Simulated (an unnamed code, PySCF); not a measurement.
# What SVWN5 and PBE0 cost for C2H4BBr

C2H4BBr (SMILES BC=CBr) has 8 atoms, and is taken here as neutral and with spin multiplicity 1. A run at the PBE0/def2-SVP level (94 basis functions) took 60 s in PySCF, on 1 thread of an Intel Xeon at 2.5 GHz (Skylake/Cascade Lake).

Neighbour distances include: C–Br 1.88 Å, C–C 1.34 Å, B–C 1.54 Å, C–H 1.08 to 1.09 Å. Single points, run with PySCF 2.14.0. Each one ran with 1 thread of an Intel Xeon at 2.5 GHz (Skylake/Cascade Lake).

| Method | Basis | Energy (hartree) | Correlation energy (hartree) | HOMO–LUMO gap (eV) | Dipole (D) | Wall time | Notes |
| --- | --- | --- | --- | --- | --- | --- | --- |
| SVWN5 | 6-31G* (82 functions) | −2672.67839 | – | 3.42 | 1.68 | 44 s | also forces |
| HF | def2-SVP (94 functions) | −2674.72760 | – | 11.39 | 1.49 | 21 s | also forces |
| B3LYP | 6-31G* (82 functions) | −2677.29876 | – | 5.09 | 1.58 | 62 s | also forces |
| PBE0 | def2-SVP (94 functions) | −2676.75177 | – | 5.37 | 1.46 | 60 s | also forces |
| CCSD(T) | STO-3G (37 functions) | −2646.33007 | −0.20770 | – | – | 3.3 s | 12 frozen orbitals |

On like hardware and at like settings, B3LYP/6-31G* took about 1.4 times as long as SVWN5/6-31G*. No ratio to SVWN5/6-31G* is drawn for PBE0/def2-SVP or CCSD(T)/STO-3G, since the runs differ in settings.

Neighbour distances include: C–Br 1.88 Å, C–C 1.34 Å, B–C 1.54 Å, C–H 1.08 to 1.09 Å. Single point, run with the unnamed code. Settings: def2-SVP (94 functions); no search from other starts. r²SCAN-D4 result: energy −2677.10759 hartree, HOMO–LUMO gap 3.83 eV.

The PBE0/def2-SVP run was launched with `OMP_NUM_THREADS=1 python job.py`.

Times are wall-clock times, each measured once on a host shared with other jobs, which makes it rough. The results hold for the settings shown, and need not be converged.
